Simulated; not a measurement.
# Timings for Zr7CO16: PBE, HSE06 and more

The system is a supercell of composition Zr7CO16. A run at the HSE06 level (24 atoms, 1×1×1 shifted k mesh) needed 23 s, on one NVIDIA H100 GPU and 2 threads of an AMD EPYC 7R13 (Zen 3), building on an earlier run. Every run below took under a minute.

Cell: 24 atoms, edges of 7.357 Å, angles of 121°, 121° and 88.2°, 11.54 Å³ per atom. Single points with forces, run with an electronic-structure code. Settings: a 1×1×1 shifted k mesh; no spin polarisation. Each one ran with one NVIDIA H100 GPU and 2 threads of an AMD EPYC 7R13 (Zen 3).
- PBE (plane waves to 550 eV with PAW): 15 s; gap 3.58 eV, largest force 0.031 eV/Å
- r²SCAN (plane waves to 500 eV with PAW): 16 s; gap 4.01 eV, largest force 0.172 eV/Å
- HSE06 (plane waves to 420 eV with PAW; started from an earlier run; also populations and analysis of states): 23 s; gap 5.17 eV, largest force 0.428 eV/Å

No ratio to PBE is drawn for r²SCAN or HSE06, since the runs differ in settings.

Each time is the wall time of a single run on a shared host, where other jobs can slow it. Other jobs may have used the GPU too. The program was a development build of December 2026, and later builds may differ in speed. Gaps lie between the cell's highest filled and lowest empty level on the k mesh. The 1×1×1 mesh is coarse, and a denser one would cost more. Results belong to these settings; their convergence is not shown here.
